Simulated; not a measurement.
# What r²SCAN and CCSD(T) cost for C6H7FSi

C6H7FSi (SMILES Fc1cccc([SiH3])c1) has 15 atoms, and is taken here as neutral and with spin multiplicity 1. A run at the CCSD(T)/def2-SVP level (151 basis functions) needed 22 s, on 2 threads of an Intel Xeon 6975P-C (Granite Rapids). Every run below took under a minute.

Neighbour distances include: Si–C 1.88 Å, C–F 1.34 Å, C–C 1.39 to 1.41 Å, Si–H 1.49 to 1.50 Å. Single points, computed with an electronic-structure code. Each one ran with 2 threads of an Intel Xeon 6975P-C (Granite Rapids).
- MP2 (def2-TZVPP, 357 functions; 12 frozen orbitals): 14 s; energy −621.09715 hartree, correlation energy −1.31234 hartree
- CCSD(T) (def2-SVP, 151 functions; 12 frozen orbitals): 22 s; energy −620.46340 hartree, correlation energy −1.15608 hartree

No ratio is drawn from the two times, since the runs differ in settings.

Another geometry was used too. Neighbour distances include: Si–C 1.89 Å, C–F 1.35 Å, C–C 1.38 to 1.39 Å, Si–H 1.46 to 1.47 Å. Single point, run with an electronic-structure code. Settings: def2-SVP (151 functions); no search from other starts. r²SCAN-D4 took 2.1 s on 2 threads of an Intel Xeon 6975P-C (Granite Rapids). Result: energy −621.63381 hartree, HOMO–LUMO gap 4.91 eV.

The CCSD(T)/def2-SVP run was launched with `dft run input.yaml --threads 2 --pin off --max-ram 5220MiB --events-out events.jsonl --progress --plain --runs-dir runs`.

Times are wall-clock times, each measured once on a host shared with other jobs, which makes it rough. The program was a development build of December 2026, and later builds may differ in speed. Unless noted, its times include a search for a lower state from other starts. The results hold for the settings shown, and need not be converged.
